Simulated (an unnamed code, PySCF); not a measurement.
# How long does CCSD(T) take for C6H8S?

C6H8S (SMILES Cc1ccsc1C) has 15 atoms, and is taken here as neutral and with spin multiplicity 1. A run at the CCSD(T)/def2-SVP level (142 basis functions) took 52 s in the unnamed code, on 2 threads of an Arm Neoverse V2.

Neighbour distances: C–S 1.73 to 1.75 Å, C–C 1.38 to 1.51 Å, C–H 1.10 to 1.11 Å. Single points, computed with the unnamed code. Each run used 2 threads of an Arm Neoverse V2.

| Method | Basis | Energy (hartree) | Correlation energy (hartree) | Wall time | Notes |
| --- | --- | --- | --- | --- | --- |
| MP2 | def2-TZVPP (340 functions) | −630.64272 | −1.16777 | 18 s | 11 frozen orbitals |
| CCSD(T) | def2-SVP (142 functions) | −630.13335 | −1.04964 | 52 s | 11 frozen orbitals |

No ratio is drawn from the two times, since the runs differ in settings.

Another geometry was used too. Neighbour distances: C–S 1.72 to 1.74 Å, C–C 1.35 to 1.49 Å, C–H 1.07 to 1.09 Å. TDDFT calculation with polarisability, run with PySCF 2.14.0 (with in-house routines). Settings: def2-SVPD (211 functions); density fitting; PBE0 (6 singlets and 2 triplets). Result: lowest singlet excitation 5.55 eV, HOMO–LUMO gap 6.25 eV.

Another geometry was used too. Neighbour distances: C–S 1.72 to 1.74 Å, C–C 1.35 to 1.50 Å, C–H 1.07 to 1.09 Å. Single point, run with the unnamed code. Settings: def2-SVP (142 functions); no search from other starts. r²SCAN-D4 took 3.9 s on 2 threads of an Arm Neoverse V2. Result: energy −631.18073 hartree, HOMO–LUMO gap 4.62 eV.

The CCSD(T)/def2-SVP run was launched with `dft run input.yaml --threads 2 --pin off --max-ram 5220MiB --events-out events.jsonl --progress --plain --runs-dir runs`.

Each time is the wall time of a single run on a host shared with other jobs, which makes it rough. The unnamed code was a development build of December 2026, and later builds may differ in speed. Unless noted, its times include a search for a lower state from other starts. The results hold for the settings shown, and need not be converged.
